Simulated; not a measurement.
# LiBH4 at 2 levels of theory: results, times and hardware

The system is a crystal of composition LiBH4. A run at the r²SCAN level (12 atoms, 6×6×6 k mesh) needed 2.7 min, on 1 thread of an Arm Neoverse V1. Every run below took under five minutes.

Cell: 12 atoms, space group Fdd2, edges of 7.491, 6.654 and 4.544 Å, angles of 81.6°, 61.5° and 36.9°, 8.90 Å³ per atom. Single points with forces, stress, bands on a path, DOS, populations and fields on a grid, run with an electronic-structure code. Settings: a 6×6×6 k mesh; no spin polarisation. Hardware for each run: 1 thread of an Arm Neoverse V1.
- PBE (plane waves to 420 eV with PAW): 83 s; gap 6.55 eV, pressure 0.0 GPa, largest force 0.009 eV/Å
- r²SCAN (plane waves to 500 eV with PAW): 2.7 min; gap 7.07 eV, pressure −1.0 GPa, largest force 0.128 eV/Å

No ratio is drawn from the two times, since the runs differ in settings.

The r²SCAN run was launched with `dft run input.yaml --threads 1 --pin off --max-ram 2560MiB --backend cpu --events-out ev --progress --plain --runs-dir out`.

Each time is the wall time of a single run on a host shared with other jobs, which makes it rough. The program was a development build of December 2026, and later builds may differ in speed. Gaps are read on the k mesh, which can miss the band edges. The results hold for the settings shown, and need not be converged.
